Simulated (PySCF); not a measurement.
NSF at 4 levels of theory: results, times and hardware

NSF (SMILES N#SF) has 3 atoms, and is taken here as neutral and with spin multiplicity 1. An NMR calculation at the PBE0/pcSseg-2 level (115 basis functions) finished in 4.7 s in PySCF, on 1 thread of an Arm Neoverse V1. Every run below took under ten seconds.

Neighbour distances: S–F 1.64 Å, N–S 1.44 Å. NMR calculations, computed with PySCF 2.14.0 (with in-house routines). Settings: pcSseg-2 (115 functions); density fitting. Hardware for each run: 1 thread of an Arm Neoverse V1.

Method   HOMO–LUMO gap (eV)  Wall time  Notes
KT3      3.42                3.8 s
B97-2    5.37                2.5 s
PBE0     5.72                4.7 s      also field gradients and fields on a grid
ωB97X-D  9.49                3.8 s

With matching settings and hardware, ωB97X-D took about as long as KT3. No ratio to KT3 is drawn for B97-2 or PBE0, because of different settings or a very short run.

Times are wall-clock times, each measured once on a shared host, where other jobs can slow it. The results hold for the settings shown, and need not be converged.
